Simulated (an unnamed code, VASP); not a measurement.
# How long does r²SCAN take for Cs3NaI4?

The system is a crystal of composition Cs3NaI4. A relaxation of cell and atoms at the r²SCAN+rVV10 level (8 atoms, 4×4×4 k mesh) took 3.3 min in the unnamed code, on 4 threads of an Intel Xeon at 2.5 GHz (Skylake/Cascade Lake).

Starting cell: 8 atoms, space group I4/mmm, edges of 9.061 Å, angles of 131.6°, 131.6° and 70.9°, 51.00 Å³ per atom. Relaxation of cell and atoms, computed with the unnamed code. Further output: fields on a grid. Settings: plane waves to 500 eV with PAW; a 4×4×4 k mesh; no spin polarisation. r²SCAN+rVV10 took 3.3 min on 4 threads of an Intel Xeon at 2.5 GHz (Skylake/Cascade Lake). Result: relaxed volume 51.71 Å³/atom, gap 4.15 eV.

Starting cell: 8 atoms, space group I4/mmm, edges of 9.068 Å, angles of 133.6°, 133.6° and 67.6°, 47.96 Å³ per atom. Relaxation of cell and atoms, computed with VASP 6.6.1. Settings: plane waves to 500 eV with PAW (Cs_sv, I, Na_pv); a 4×4×4 k mesh; no spin polarisation; PBEsol. Result: relaxed volume 51.23 Å³/atom, gap 3.56 eV.

The r²SCAN+rVV10 run was launched with `dft run input.yaml --threads 4 --pin off --max-ram 4608MiB --backend cpu --events-out ev --progress --plain --runs-dir out`.

Times are wall-clock times, each measured once on a shared host, where other jobs can slow it. The times of the unnamed code are those of a development build of December 2026. Gaps are read on the k mesh, which can miss the band edges. The results hold for the settings shown, and need not be converged.
